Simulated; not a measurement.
# Timings for Si2NH6OF: PBE, CCSD(T) and more

Si2NH6OF (SMILES N[SiH](O)[SiH2]F) has 11 atoms, and is taken here as neutral and with spin multiplicity 1. A run at the CCSD(T)/def2-TZVPP level (261 basis functions) needed 2.2 min, on 4 threads of an Intel Xeon Platinum 8488C (Sapphire Rapids). Every run below took under five minutes.

Neighbour distances include: Si–Si 2.35 Å, Si–F 1.62 Å, Si–O 1.65 Å, Si–N 1.71 Å. Single points, run with an electronic-structure code. Hardware for each run: 4 threads of an Intel Xeon Platinum 8488C (Sapphire Rapids).

| Method | Basis | Energy (hartree) | Correlation energy (hartree) | HOMO–LUMO gap (eV) | Dipole (D) | Wall time | Notes |
| --- | --- | --- | --- | --- | --- | --- | --- |
| PBE-D4 | def2-TZVPP (261 functions) | −812.13600 | – | 4.92 | 2.07 | 2.4 s | also forces |
| r²SCAN-D4 | def2-TZVPP (261 functions) | −812.51813 | – | 5.53 | 2.09 | 3.6 s | also forces |
| PBE0-D4 | def2-TZVPP (261 functions) | −812.19774 | – | 7.13 | – | 2.8 s |  |
| ωB97M-V | def2-TZVPP (261 functions) | −812.56153 | – | 11.03 | 2.08 | 8.0 s | also forces |
| ωB97X-V | def2-TZVPP (261 functions) | −812.50913 | – | 11.53 | – | 7.0 s |  |
| B2PLYP | def2-TZVPP (261 functions) | −812.29332 | – | – | – | 6.0 s | 13 frozen orbitals |
| MP2 | def2-QZVPP (491 functions) | −811.44109 | −1.02756 | – | – | 26 s | 13 frozen orbitals |
| CCSD(T) | def2-TZVPP (261 functions) | −811.40300 | −1.01957 | – | – | 2.2 min | 13 frozen orbitals |

At the same numerical settings on the same kind of machine, r²SCAN-D4/def2-TZVPP took about 1.5 times as long as PBE-D4/def2-TZVPP, and ωB97M-V/def2-TZVPP about 3.3 times. No ratio to PBE-D4/def2-TZVPP is drawn for the other higher levels, since the runs differ in settings.

The CCSD(T)/def2-TZVPP run was launched with `dft run in.yaml --threads 4 --pin off --events-out ev --progress --plain --max-ram 10444MiB`.

Each time is the wall time of a single run on a host shared with other jobs, which makes it rough. The times of the program are those of a development build of December 2026. Unless noted, its times include a search for a lower state from other starts. Results belong to these settings; their convergence is not shown here.
